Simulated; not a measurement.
# Timings for Mo3N3: PBE, RPA@PBE and more

Mo3N3 has 6 atoms, and is taken here as neutral and with spin multiplicity 2. A run at the RPA@PBE/def2-TZVP level (213 basis functions) finished in 19 s, on 4 threads of an Arm Neoverse V1, building on an earlier run. Every run below took under a minute.

Neighbour distances: Mo–Mo 2.68 to 3.03 Å, Mo–N 1.82 to 1.87 Å. Single points, computed with an electronic-structure code. Settings: unrestricted; no search from other starts. Hardware for each run: 4 threads of an Arm Neoverse V1.

| Method | Basis | Energy (hartree) | Correlation energy (hartree) | Dipole (D) | Wall time | Notes |
| --- | --- | --- | --- | --- | --- | --- |
| LDA | def2-TZVP (213 functions) | −367.30695 | – | – | 10 s | core potential; started from an earlier run |
| PBE-D4 | def2-TZVP (213 functions) | −368.88279 | – | – | 9.5 s | core potential; started from an earlier run |
| r²SCAN-D4 | def2-TZVP (213 functions) | −368.97508 | – | – | 47 s | core potential; started from an earlier run |
| HF | STO-3G (96 functions) | −11969.06646 | – | – | 22 s |  |
| PBE0-D4 | def2-TZVP (213 functions) | −368.70345 | – | 1.14 | 34 s | core potential; started from an earlier run; also forces |
| PBE-QIDH | def2-TZVP (213 functions) | −368.38490 | – | – | 29 s | 3 frozen orbitals; core potential; started from an earlier run |
| MP2 | def2-TZVP (213 functions) | −367.79943 | −1.85515 | – | 14 s | 3 frozen orbitals; core potential; started from an earlier run |
| RPA@PBE | def2-TZVP (213 functions) | −368.43412 | −2.70773 | – | 19 s | 3 frozen orbitals; core potential; started from an earlier run |

No ratio to PBE-D4/def2-TZVP is drawn for the higher levels, because of different settings or a start from an earlier run. ⟨S²⟩ of the unrestricted determinant reaches 4.61, against 0.75 for a pure spin state.

The RPA@PBE/def2-TZVP run was launched with `dft run in.yaml --threads 4 --pin off --events-out ev --progress --plain --max-ram 4787MiB`.

Times are wall-clock times, each measured once on a host shared with other jobs, which makes it rough. The program was a development build of December 2026, and later builds may differ in speed. Results belong to these settings; their convergence is not shown here.
